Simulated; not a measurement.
# Co16CH3 at 3 levels of theory: results, times and hardware

The system is a slab of composition Co16CH3. A run at the r²SCAN level (20 atoms, 6×6×1 k mesh) finished in 26 s, on one NVIDIA H100 GPU and 2 threads of an AMD EPYC 7R13 (Zen 3).

Cell: 20 atoms, edges of 5.020, 5.020 and 22.607 Å, angles of 90°, 90° and 60°. Single points with forces, computed with an electronic-structure code. Settings: a 6×6×1 k mesh; spin-polarised. Each run used one NVIDIA H100 GPU and 2 threads of an AMD EPYC 7R13 (Zen 3).
- PBE (plane waves to 420 eV with PAW): 29 s; no gap, largest force 0.728 eV/Å, net moment 27.40 μB
- RPBE (plane waves to 420 eV with PAW): 15 s; no gap, largest force 0.754 eV/Å, net moment 27.80 μB
- r²SCAN (plane waves to 500 eV with PAW): 26 s; no gap, largest force 0.880 eV/Å, net moment 29.19 μB

No ratio to PBE is drawn for r²SCAN, since the runs differ in settings. The forces show that the atoms are well away from equilibrium.

Times are wall-clock times, each measured once on a shared host, where other jobs can slow it. Other jobs may have used the GPU too. The program was a development build of December 2026, and later builds may differ in speed. Results belong to these settings; their convergence is not shown here.
